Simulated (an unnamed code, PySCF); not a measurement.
The cost of calculations on C3H6AlF

C3H6AlF (SMILES C=[C](C)[AlH][F]) has 11 atoms, and is taken here as neutral and with spin multiplicity 1. A run at the CCSD(T)/def2-SVP level (104 basis functions) finished in 8.4 s in the unnamed code, on 2 threads of an Intel Xeon at 2.7 GHz.

Neighbour distances include: Al–F 1.67 Å, Al–C 1.94 Å, C–C 1.35 to 1.50 Å, Al–H 1.58 Å. Single points, run with the unnamed code. Each one ran with 2 threads of an Intel Xeon at 2.7 GHz.

Method   Basis                       Energy (hartree)  Correlation energy (hartree)  Wall time  Notes
MP2      def2-TZVPP (250 functions)  −459.43489        −0.82727                      6.6 s      9 frozen orbitals
CCSD(T)  def2-SVP (104 functions)    −458.98910        −0.72392                      8.4 s      9 frozen orbitals

No ratio is drawn from the two times, since the runs differ in settings.

Another geometry was used too. Neighbour distances include: Al–F 1.65 Å, Al–C 1.98 Å, C–C 1.33 to 1.50 Å, Al–H 1.53 Å. NMR calculation with field gradients, run with PySCF 2.14.0 (with in-house routines). Settings: pcSseg-1 (122 functions); density fitting; PBE0. Result: mean C shielding 74.9 ppm, mean H shielding 27.76 ppm, HOMO–LUMO gap 6.71 eV.

Neighbour distances include: Al–F 1.65 Å, Al–C 1.98 Å, C–C 1.33 to 1.50 Å, Al–H 1.53 Å. Single point, run with the unnamed code. Settings: def2-SVP (104 functions); no search from other starts. r²SCAN-D4 took 1.4 s on 2 threads of an Intel Xeon at 2.7 GHz. Result: energy −459.85926 hartree.

The CCSD(T)/def2-SVP run was launched with:
    dft run input.yaml --threads 2 --pin off --max-ram 4350MiB --events-out events.jsonl --progress --plain --runs-dir runs

Times are wall-clock times, each measured once on a shared host, where other jobs can slow it. The times of the unnamed code are those of a development build of December 2026. Unless noted, its times include a search for a lower state from other starts. Results belong to these settings; their convergence is not shown here.
